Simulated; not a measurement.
# The cost of calculations on NaBH4

The system is a periodic cell of composition NaBH4. A run at the r²SCAN level (24 atoms, 5×5×5 k mesh) needed 34 s, on 1 thread of an Arm Neoverse V1.

Cell: 24 atoms, space group P-43m, edges of 6.072 Å, angles of 90°, 9.33 Å³ per atom. Single points with forces, stress, populations, fields on a grid and field gradients, run with an electronic-structure code. Settings: a 5×5×5 k mesh; no spin polarisation. Each run used 1 thread of an Arm Neoverse V1.

| Method | Basis | Gap (eV) | Pressure (GPa) | Largest force (eV/Å) | Wall time |
| --- | --- | --- | --- | --- | --- |
| PBE | PAW, 420 eV | 6.54 | 0.1 | 0.010 | 18 s |
| r²SCAN | PAW, 500 eV | 7.03 | −1.2 | 0.125 | 34 s |

No ratio is drawn from the two times, since the runs differ in settings.

The r²SCAN run was launched with `dft run input.yaml --threads 1 --pin off --max-ram 2560MiB --backend cpu --events-out ev --progress --plain --runs-dir out`.

Each time is the wall time of a single run on a shared host, where other jobs can slow it. The times of the program are those of a development build of December 2026. Gaps are read on the k mesh, which can miss the band edges. Results belong to these settings; their convergence is not shown here.
